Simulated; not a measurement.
What PBE and RPA@PBE cost for CrN3H9F3

CrN3H9F3 has 16 atoms, and is taken here with a charge of −1 and with spin multiplicity 3, which need not be its ground state. A run at the RPA@PBE/def2-SVPD level (235 basis functions) took 28 s, on 4 threads of an Arm Neoverse V1, building on an earlier run. Every run below took under five minutes.

Neighbour distances: Cr–F 1.87 Å, Cr–N 2.10 Å, N–H 1.02 Å. Single points, run with an electronic-structure code. Settings: unrestricted. Each one ran with 4 threads of an Arm Neoverse V1.

Method     Basis                       Energy (hartree)  Correlation energy (hartree)  Wall time  Notes
PBE-D4     def2-SVPD (235 functions)   −1512.76470       –                             12 s       no search from other starts; started from an earlier run
r²SCAN-D4  def2-TZVPD (360 functions)  −1513.91289       –                             37 s       no search from other starts; started from an earlier run
HF         def2-mTZVP (174 functions)  −1510.55473       –                             51 s       also forces
B3LYP-D4   6-31G (99 functions)        −1513.75037       –                             6.0 s      no search from other starts; started from an earlier run
PBE0-D4    def2-SVPD (235 functions)   −1512.77648       –                             22 s       no search from other starts; started from an earlier run
B2PLYP     def2-TZVPD (360 functions)  −1513.63512       –                             3.3 min    11 frozen orbitals; no search from other starts; started from an earlier run; also forces
MP2        def2-SVPD (235 functions)   −1511.46739       −1.51085                      19 s       11 frozen orbitals; no search from other starts; started from an earlier run
RPA@PBE    def2-SVPD (235 functions)   −1512.18668       −2.40242                      28 s       11 frozen orbitals; no search from other starts; started from an earlier run

No ratio to PBE-D4/def2-SVPD is drawn for the higher levels, because of different settings or a start from an earlier run. The highest filled level lies above zero in at least one run, where the extra charge is then held only by the finite basis. ⟨S²⟩ of the unrestricted determinant reaches 3.01, against 2.00 for a pure spin state.

The RPA@PBE/def2-SVPD run was launched with:
    dft run in.yaml --threads 4 --pin off --events-out ev --progress --plain --max-ram 8704MiB

Times are wall-clock times, each measured once on a host shared with other jobs, which makes it rough. The times of the program are those of a development build of December 2026. Unless noted, its times include a search for a lower state from other starts. Results belong to these settings; their convergence is not shown here.
